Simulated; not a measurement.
# Timings for Mg8GaAl15O32: r²SCAN and HSE06

The system is a supercell of composition Mg8GaAl15O32. A run at the HSE06 level (56 atoms, 1×1×1 shifted k mesh) finished in 34 s, on one NVIDIA H100 GPU and 2 threads of an AMD EPYC 7R13 (Zen 3).

Cell: 56 atoms, edges of 8.106 Å, angles of 90°, 9.51 Å³ per atom. Single points with forces, populations and analysis of states, computed with an electronic-structure code. Settings: a 1×1×1 shifted k mesh; no spin polarisation; symmetry off. Hardware for each run: one NVIDIA H100 GPU and 2 threads of an AMD EPYC 7R13 (Zen 3).

| Method | Basis | Gap (eV) | Largest force (eV/Å) | Wall time |
| --- | --- | --- | --- | --- |
| r²SCAN | PAW, 500 eV | 6.90 | 0.072 | 12 s |
| HSE06 | PAW, 420 eV | 7.95 | 0.117 | 34 s |

No ratio is drawn from the two times, since the runs differ in settings.

The HSE06 run was launched with `dft run in.yaml --threads 2 --pin off --max-ram 20900MiB --runs-dir r --events-out ev --progress --plain --backend cuda --devices 0, --max-vram 18GiB`.

Times are wall-clock times, each measured once on a host shared with other jobs, which makes it rough. Other jobs may have used the GPU too. The times of the program are those of a development build of December 2026. Gaps lie between the cell's highest filled and lowest empty level on the k mesh. The 1×1×1 mesh is coarse, and a denser one would cost more. The results hold for the settings shown, and need not be converged.
